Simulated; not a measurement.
# Timings for Si12HO23: PBE, HSE06 and more

The system is a supercell of composition Si12HO23. A run at the HSE06 level (36 atoms, 1×1×1 shifted k mesh) finished in 28 s, on one NVIDIA H100 GPU and 2 threads of an AMD EPYC 7R13 (Zen 3), building on an earlier run. Every run below took under a minute.

Cell: 36 atoms, edges of 7.454, 7.454 and 10.042 Å, angles of 70.3°, 70.3° and 71.4°, 13.36 Å³ per atom. Single points with forces, computed with an electronic-structure code. Settings: a 1×1×1 shifted k mesh; spin-polarised; total moment held. Each one ran with one NVIDIA H100 GPU and 2 threads of an AMD EPYC 7R13 (Zen 3).
- PBE (plane waves to 550 eV with PAW (an earlier set)): 10 s; gap 1.41 eV, largest force 0.022 eV/Å, net moment 1.00 μB
- r²SCAN (plane waves to 500 eV with PAW (an earlier set)): 7.7 s; gap 2.26 eV, largest force 0.517 eV/Å, net moment 1.00 μB
- HSE06 (plane waves to 420 eV with PAW (an earlier set); started from an earlier run; also populations, field gradients and analysis of states): 28 s; gap 2.78 eV, largest force 0.622 eV/Å, net moment 1.00 μB

No ratio to PBE is drawn for r²SCAN or HSE06, since the runs differ in settings.

Times are wall-clock times, each measured once on a shared host, where other jobs can slow it. Other jobs may have used the GPU too. The program was a development build of December 2026, and later builds may differ in speed. With spin, its times can include a search for a lower state. Gaps lie between the cell's highest filled and lowest empty level on the k mesh. The 1×1×1 mesh is coarse, and a denser one would cost more. Results belong to these settings; their convergence is not shown here.
